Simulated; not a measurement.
# The cost of calculations on Zr31GaO63

The system is a supercell of composition Zr31GaO63 with a charge of +2 per cell. A run at the HSE06 level (95 atoms, 1×1×1 shifted k mesh) took 2.0 min, on one NVIDIA H100 GPU and 4 threads of an AMD EPYC 7R13 (Zen 3).

Cell: 95 atoms, edges of 10.256, 10.423 and 10.590 Å, angles of 90°, 99.6° and 90°, 11.75 Å³ per atom. Single point with forces, populations, fields on a grid and analysis of states, computed with an electronic-structure code. Settings: plane waves to 420 eV with PAW; a 1×1×1 shifted k mesh; spin-polarised; symmetry off. HSE06 took 2.0 min on one NVIDIA H100 GPU and 4 threads of an AMD EPYC 7R13 (Zen 3). Result: gap 0.51 eV, largest force 0.275 eV/Å, net moment 1.00 μB.

At one k point in this cell, the results of HSE06 may be off.

Starting cell: 95 atoms, edges of 10.256, 10.423 and 10.590 Å, angles of 90°, 99.6° and 90°, 11.75 Å³ per atom. Its atoms' positions may differ from those above. Relaxation of the atoms, computed with an electronic-structure code. Further output: populations and fields on a grid. Settings: plane waves to 420 eV with PAW; a 1×1×1 shifted k mesh; spin-polarised; symmetry off. PBEsol took 24 s on one NVIDIA H100 GPU and 4 threads of an AMD EPYC 7R13 (Zen 3). Result: gap 0.08 eV, net moment 0.98 μB.

The HSE06 run was launched with `dft run in.yaml --threads 4 --pin off --max-ram 42750MiB --runs-dir r --events-out ev --progress --plain --backend cuda --devices 0, --max-vram 37GiB`.

Each time is the wall time of a single run on a host shared with other jobs, which makes it rough. Other jobs may have used the GPU too. The times of the program are those of a development build of December 2026. With spin, its times can include a search for a lower state. Gaps lie between the cell's highest filled and lowest empty level on the k mesh. The results hold for the settings shown, and need not be converged.
